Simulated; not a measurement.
# How long does CCSD(T) take for C2H10BN?

C2H10BN has 14 atoms, and is taken here as neutral and with spin multiplicity 1. A run at the CCSD(T)/def2-TZVPP level (264 basis functions) finished in 2.8 min, on 4 threads of an Intel Xeon at 2.5 GHz.

Neighbour distances include: C–N 1.44 Å, B–N 1.38 Å, N–H 1.01 Å, C–H 1.09 Å. No bond of normal length joins CH6BN and CH4, which come within 2.93 Å. The geometry need not be a minimum. Single points, computed with an electronic-structure code. Each run used 4 threads of an Intel Xeon at 2.5 GHz.

| Method | Basis | Energy (hartree) | Correlation energy (hartree) | HOMO–LUMO gap (eV) | Wall time | Notes |
| --- | --- | --- | --- | --- | --- | --- |
| BLYP-D4 | def2-TZVPP (264 functions) | −161.84245 | – | – | 4.6 s |  |
| PBE-D4 | def2-TZVPP (264 functions) | −161.68345 | – | – | 4.5 s |  |
| B97M-V | def2-TZVPP (264 functions) | −161.91919 | – | – | 12 s |  |
| r²SCAN-D4 | def2-TZVPP (264 functions) | −161.81226 | – | – | 6.5 s |  |
| HF | STO-3G (30 functions) | −158.76741 | – | – | 0.25 s |  |
| B3LYP-D4 | def2-TZVPP (264 functions) | −161.95148 | – | – | 4.6 s |  |
| PBE0-D4 | def2-TZVPP (264 functions) | −161.71441 | – | 8.12 | 5.5 s |  |
| ωB97M-V | def2-TZVPP (264 functions) | −161.81331 | – | – | 12 s |  |
| PBE-QIDH | def2-TZVPP (264 functions) | −161.68878 | – | – | 9.5 s | 4 frozen orbitals |
| MP2 | def2-QZVPP (528 functions) | −161.53322 | −0.74364 | – | 46 s | 4 frozen orbitals |
| RPA@PBE | def2-TZVPP (264 functions) | −161.95897 | −1.21602 | – | 9.1 s | 4 frozen orbitals |
| CCSD(T) | def2-TZVPP (264 functions) | −161.56047 | −0.77930 | – | 2.8 min | 4 frozen orbitals |

On like hardware and at like settings, PBE-QIDH/def2-TZVPP took about 2.1 times as long as PBE-D4/def2-TZVPP, RPA@PBE/def2-TZVPP about 2.0 times and CCSD(T)/def2-TZVPP about 36 times. No ratio to PBE-D4/def2-TZVPP is drawn for MP2/def2-QZVPP, since the runs differ in settings.

The CCSD(T)/def2-TZVPP run was launched with `dft run in.yaml --threads 4 --pin off --events-out ev --progress --plain --max-ram 9574MiB`.

Each time is the wall time of a single run on a shared host, where other jobs can slow it. The times of the program are those of a development build of December 2026. Unless noted, its times include a search for a lower state from other starts. The results hold for the settings shown, and need not be converged.
